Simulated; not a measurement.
# Ga8Sb5As3: results and run times by method

The system is a crystal of composition Ga8Sb5As3. A run at the r²SCAN level (16 atoms, 6×6×6 k mesh) needed 2.5 min, on 4 threads of an Arm Neoverse V1. Every run below took under five minutes.

Cell: 16 atoms, space group R3m, edges of 8.412, 8.412 and 8.414 Å, angles of 60°, 26.32 Å³ per atom. Single points with forces, stress and bands on a path, run with an electronic-structure code. Settings: a 6×6×6 k mesh; no spin polarisation. Hardware for each run: 4 threads of an Arm Neoverse V1.
- PBEsol (plane waves to 420 eV with PAW; also fields on a grid): 94 s; no gap, pressure 0.0 GPa, largest force 0.002 eV/Å
- r²SCAN (plane waves to 500 eV with PAW): 2.5 min; no gap, pressure 0.5 GPa, largest force 0.023 eV/Å

No ratio is drawn from the two times, since the runs differ in settings.

The r²SCAN run was launched with `dft run input.yaml --threads 4 --pin off --max-ram 10240MiB --backend cpu --events-out ev --progress --plain --runs-dir out`.

Each time is the wall time of a single run on a host shared with other jobs, which makes it rough. The times of the program are those of a development build of December 2026. The results hold for the settings shown, and need not be converged.
